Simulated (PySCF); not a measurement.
# The cost of calculations on C8H5Br

C8H5Br (SMILES C#Cc1ccc(Br)cc1) has 14 atoms, and is taken here as neutral and with spin multiplicity 1. A TDDFT calculation at the B3LYP/def2-SVPD level (241 basis functions) took 1.8 min in PySCF, on 1 thread of an Intel Xeon at 2.5 GHz.

Neighbour distances: C–Br 1.88 Å, C–C 1.21 to 1.43 Å, C–H 1.07 to 1.09 Å. TDDFT calculation with polarisability, computed with PySCF 2.14.0 (with in-house routines). Settings: def2-SVPD (241 functions); density fitting; continuum solvent, dimethylsulfoxide. B3LYP (6 singlets) took 1.8 min on 1 thread of an Intel Xeon at 2.5 GHz. Result: lowest singlet excitation 4.76 eV, HOMO–LUMO gap 5.14 eV.

The geometry is the same as above. NMR calculation, run with PySCF 2.14.0 (with in-house routines). Settings: pcSseg-1 (202 functions); density fitting; continuum solvent, dimethylsulfoxide. PBE0 took 70 s on 1 thread of an Intel Xeon at 2.5 GHz. Result: mean C shielding 59.0 ppm, mean H shielding 24.25 ppm, HOMO–LUMO gap 5.55 eV.

Each time is the wall time of a single run on a host shared with other jobs, which makes it rough. The results hold for the settings shown, and need not be converged.
